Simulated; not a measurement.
C5H8S2 at 3 levels of theory: results, times and hardware

C5H8S2 (SMILES CCC1=CSCS1) has 15 atoms, and is taken here as neutral and with spin multiplicity 1. A run at the CCSD(T)/def2-SVP level (146 basis functions) needed 26 s, on 4 threads of an Arm Neoverse V2. Every run below took under a minute.

Neighbour distances: C–S 1.77 to 1.84 Å, C–C 1.34 to 1.53 Å, C–H 1.09 to 1.11 Å. Single points, run with an electronic-structure code. Each one ran with 4 threads of an Arm Neoverse V2.

Method   Basis                       Energy (hartree)  Correlation energy (hartree)  Wall time  Notes
MP2      def2-TZVPP (351 functions)  −990.31282        −1.18470                      11 s       15 frozen orbitals
CCSD(T)  def2-SVP (146 functions)    −989.69293        −1.05935                      26 s       15 frozen orbitals

No cost ratio is given, since the runs differ in settings.

Another geometry was used too. Neighbour distances: C–S 1.75 to 1.83 Å, C–C 1.33 to 1.52 Å, C–H 1.07 to 1.09 Å. Single point, computed with an electronic-structure code. Settings: def2-SVP (146 functions); no search from other starts. r²SCAN-D4 took 2.0 s on 4 threads of an Arm Neoverse V2. Result: energy −991.14820 hartree.

The CCSD(T)/def2-SVP run was launched with:
    dft run input.yaml --threads 4 --pin off --max-ram 7830MiB --events-out events.jsonl --progress --plain --runs-dir runs

Times are wall-clock times, each measured once on a shared host, where other jobs can slow it. The times of the program are those of a development build of December 2026. Unless noted, its times include a search for a lower state from other starts. Results belong to these settings; their convergence is not shown here.
